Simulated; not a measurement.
# How long does CCSD(T) take for CH3BCl2Se?

CH3BCl2Se (SMILES C[Se]B(Cl)Cl) has 8 atoms, and is taken here as neutral and with spin multiplicity 1. A run at the CCSD(T)/def2-TZVPP level (236 basis functions) took 2.3 min, on 4 threads of an Arm Neoverse V2. Every run below took under five minutes.

Neighbour distances: C–Se 1.95 Å, B–Se 1.92 Å, B–Cl 1.75 Å, C–H 1.09 Å. Single points, computed with an electronic-structure code. Each one ran with 4 threads of an Arm Neoverse V2.

| Method | Basis | Energy (hartree) | Correlation energy (hartree) | HOMO–LUMO gap (eV) | Dipole (D) | Wall time | Notes |
| --- | --- | --- | --- | --- | --- | --- | --- |
| LDA | def2-TZVPP (236 functions) | −3379.83294 | – | 4.05 | – | 1.1 s |  |
| BLYP-D4 | def2-TZVPP (236 functions) | −3386.88799 | – | 4.14 | – | 2.0 s |  |
| B97M-V | def2-TZVPP (236 functions) | −3386.21619 | – | 4.78 | – | 8.0 s |  |
| r²SCAN-D4 | def2-TZVPP (236 functions) | −3386.76900 | – | 4.62 | 2.11 | 4.6 s | also forces |
| CAM-B3LYP-D4 | def2-TZVPP (236 functions) | −3386.99093 | – | 8.46 | – | 3.6 s |  |
| HSE06-D4 | def2-TZVPP (236 functions) | −3386.19936 | – | 5.32 | – | 3.4 s |  |
| PBE0-D4 | def2-TZVPP (236 functions) | −3386.21619 | – | 6.09 | – | 3.1 s |  |
| B2PLYP | def2-TZVPP (236 functions) | −3386.17594 | – | – | – | 4.8 s | 21 frozen orbitals |
| MP2 | def2-QZVPP (433 functions) | −3384.65903 | −1.28695 | – | – | 17 s | 21 frozen orbitals |
| RPA@PBE | def2-TZVPP (236 functions) | −3384.72101 | −1.48712 | – | – | 4.1 s | 21 frozen orbitals |
| CCSD(T) | def2-TZVPP (236 functions) | −3384.31205 | −1.01503 | – | – | 2.3 min | 21 frozen orbitals |

At the same numerical settings on the same kind of machine, B2PLYP/def2-TZVPP took about 4.3 times as long as LDA/def2-TZVPP, RPA@PBE/def2-TZVPP about 3.7 times and CCSD(T)/def2-TZVPP about 120 times. No ratio to LDA/def2-TZVPP is drawn for r²SCAN-D4/def2-TZVPP or MP2/def2-QZVPP, since the runs differ in settings.

The CCSD(T)/def2-TZVPP run was launched with `dft run in.yaml --threads 4 --pin off --events-out ev --progress --plain --max-ram 10444MiB`.

Times are wall-clock times, each measured once on a host shared with other jobs, which makes it rough. The program was a development build of December 2026, and later builds may differ in speed. Unless noted, its times include a search for a lower state from other starts. The results hold for the settings shown, and need not be converged.
